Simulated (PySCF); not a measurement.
# What ωB97X and PBE0 cost for CH3BCl2MgO

CH3BCl2MgO has 9 atoms, and is taken here with a charge of +2 and with spin multiplicity 1. An NMR calculation at the PBE0/pcSseg-1 level (130 basis functions) needed 9.4 s in PySCF, on 1 thread of an Arm Neoverse V1. Every run below took under a minute.

Neighbour distances include: Mg–Cl 2.15 Å, B–Cl 1.64 Å, C–O 1.44 Å, B–O 1.23 Å. No bond of normal length joins CH3BClO and MgCl, which come within 76.11 Å. NMR calculation, computed with PySCF 2.14.0 (with in-house routines). Settings: pcSseg-1 (130 functions); density fitting. PBE0 took 9.4 s on 1 thread of an Arm Neoverse V1. Result: mean C shielding 111.9 ppm, mean H shielding 25.93 ppm, HOMO–LUMO gap 4.06 eV.

The geometry is the same as above. Single point, computed with PySCF 2.14.0 (with in-house routines). Settings: def2-TZVP (217 functions); density fitting. ωB97X-D3(BJ) took 13 s on 1 thread of an Arm Neoverse V1. Result: energy −1260.13802 hartree, HOMO–LUMO gap 8.39 eV.

Times are wall-clock times, each measured once on a shared host, where other jobs can slow it. The results hold for the settings shown, and need not be converged.
